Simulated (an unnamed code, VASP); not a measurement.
# Timings for CaBi6P4O20: PBE and r²SCAN

The system is a periodic cell of composition CaBi6P4O20. A run at the r²SCAN level (31 atoms, 4×3×3 k mesh) took 4.2 min in the unnamed code, on 1 thread of an Arm Neoverse V2.

Cell: 31 atoms, space group P-1, edges of 6.989, 7.703 and 9.319 Å, angles of 107.1°, 93.5° and 112.5°, 14.02 Å³ per atom. Single points with forces, stress, populations and field gradients, run with the unnamed code. Settings: a 4×3×3 k mesh; no spin polarisation. Each one ran with 1 thread of an Arm Neoverse V2.

| Method | Basis | Gap (eV) | Pressure (GPa) | Largest force (eV/Å) | Wall time |
| --- | --- | --- | --- | --- | --- |
| PBE | PAW, 420 eV | 3.57 | 0.5 | 0.184 | 2.2 min |
| r²SCAN | PAW, 500 eV | 4.02 | −4.6 | 0.582 | 4.2 min |

No ratio is drawn from the two times, since the runs differ in settings.

The cell is the same as above. Single point with forces, stress and field gradients, computed with VASP 6.6.1. Settings: plane waves to 580 eV with PAW (Bi_d, Ca_sv, O, P); a 4×3×3 k mesh; no spin polarisation. r²SCAN result: gap 4.01 eV, pressure −4.9 GPa, largest force 0.691 eV/Å.

The forces show that the atoms are well away from equilibrium.

The r²SCAN (unnamed code) run was launched with `dft run input.yaml --threads 1 --pin off --max-ram 3072MiB --backend cpu --events-out ev --progress --plain --runs-dir out`.

Times are wall-clock times, each measured once on a host shared with other jobs, which makes it rough. The times of the unnamed code are those of a development build of December 2026. Gaps are read on the k mesh, which can miss the band edges. Results belong to these settings; their convergence is not shown here.
